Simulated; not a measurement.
# Timings for WH2OCl4: BLYP and PBE0

WH2OCl4 has 8 atoms, and is taken here as neutral and with spin multiplicity 1. A geometry optimisation at the PBE0/def2-SVP level (128 basis functions) needed 2.7 min, on 2 threads of an Intel Xeon Platinum 8223CL (Skylake/Cascade Lake).

Neighbour distances at the start: W–Cl 2.39 Å, W–O 1.94 Å, W–H 1.72 Å, O–H 1.01 Å. Geometry optimisation, run with an electronic-structure code. Settings: def2-SVP (128 functions); core potential. PBE0 took 2.7 min on 2 threads of an Intel Xeon Platinum 8223CL (Skylake/Cascade Lake). Result: energy −1983.15292 hartree, dipole 2.84 D.

Neighbour distances at the start: W–Cl 2.39 Å, W–O 1.94 Å, W–H 1.72 Å, O–H 1.01 Å. Geometry optimisation, run with an electronic-structure code. Settings: def2-SVP (128 functions); core potential. BLYP-D4 took 19 s on 2 threads of an AMD EPYC 9R45 (Zen 5). Result: energy −1983.85104 hartree, dipole 2.10 D.

The PBE0 run was launched with `dft run input.yaml --threads 2 --pin off --max-ram 3072MiB --backend cpu --events-out ev --progress --plain --runs-dir out`.

Each time is the wall time of a single run on a shared host, where other jobs can slow it. The program was a development build of December 2026, and later builds may differ in speed. Unless noted, its times include a search for a lower state from other starts. Results belong to these settings; their convergence is not shown here.
